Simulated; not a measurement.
# What PBE and B2PLYP cost for HgOF

HgOF (SMILES [O][Hg][F]) has 3 atoms, and is taken here as neutral and with spin multiplicity 2. A geometry optimisation at the B2PLYP/def2-TZVPP level (121 basis functions) finished in 28 s, on 2 threads of an Intel Xeon Platinum 8488C (Sapphire Rapids).

Neighbour distances at the start: Hg–F 1.92 Å, Hg–O 1.93 Å. Geometry optimisations, run with an electronic-structure code. Settings: def2-TZVPP (121 functions); unrestricted; core potential. Each one ran with 2 threads of an Intel Xeon Platinum 8488C (Sapphire Rapids).
- PBE-D4: 12 s; energy −328.41408 hartree, dipole 0.47 D
- r²SCAN-D4: 18 s; energy −328.53808 hartree, dipole 0.59 D
- B3LYP-D4: 15 s; energy −328.59811 hartree, dipole 0.65 D
- B2PLYP (2 frozen orbitals): 28 s; energy −328.30671 hartree

No ratio to PBE-D4 is drawn for r²SCAN-D4, B3LYP-D4 or B2PLYP, because of possibly different numbers of steps.

The B2PLYP run was launched with `dft run input.yaml --threads 2 --pin off --max-ram 5120MiB --backend cpu --events-out ev --progress --plain --runs-dir out`.

Each time is the wall time of a single run on a shared host, where other jobs can slow it. The program was a development build of December 2026, and later builds may differ in speed. Unless noted, its times include a search for a lower state from other starts. Results belong to these settings; their convergence is not shown here.
